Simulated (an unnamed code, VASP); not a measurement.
# How long does HSE06 take for Al5Ge6As5?

The system is an interface cell of composition Al5Ge6As5. A run at the HSE06 level (16 atoms, 4×3×1 k mesh) finished in 26 min in VASP, on one NVIDIA H100 GPU and 4 MPI ranks on an AMD EPYC 7R13 (Zen 3).

Cell: 16 atoms, edges of 4.012, 5.674 and 16.100 Å, angles of 90°. Single points with forces and stress, run with VASP 6.6.1. Settings: a 4×3×1 k mesh; no spin polarisation.
- r²SCAN (plane waves to 450 eV with PAW (Al, As, Ge_d)): 9.5 min with 1 MPI rank on an Intel Xeon; gap 0.92 eV, largest force 0.026 eV/Å
- HSE06 (plane waves to 410 eV with PAW (Al, As, Ge_d); PRECFOCK = Fast): 26 min on one NVIDIA H100 GPU and 4 MPI ranks on an AMD EPYC 7R13 (Zen 3); gap 1.25 eV, largest force 0.064 eV/Å

No ratio is drawn from the two times, since the runs differ in hardware and settings. The times of r²SCAN and HSE06 include a first step with PBE, which took 2.4 min and 68 s. A busy host probably lengthened the run of HSE06.

Another structure of this composition, at the start: 16 atoms, edges of 4.012, 5.674 and 16.052 Å, angles of 90°. Relaxation of the atoms and part of the cell, computed with the unnamed code. Further output: populations. Settings: plane waves to 420 eV with PAW; a 6×4×2 k mesh; no spin polarisation; PBEsol. Result: gap 0.44 eV.

Each step of the HSE06 run was launched with `mpirun -np 4 vasp_std > vasp.out`.

Times are wall-clock times, each measured once on a host shared with other jobs, which makes it rough. Other jobs may have used the GPU too. Gaps lie between the cell's highest filled and lowest empty level on the k mesh. The results hold for the settings shown, and need not be converged.
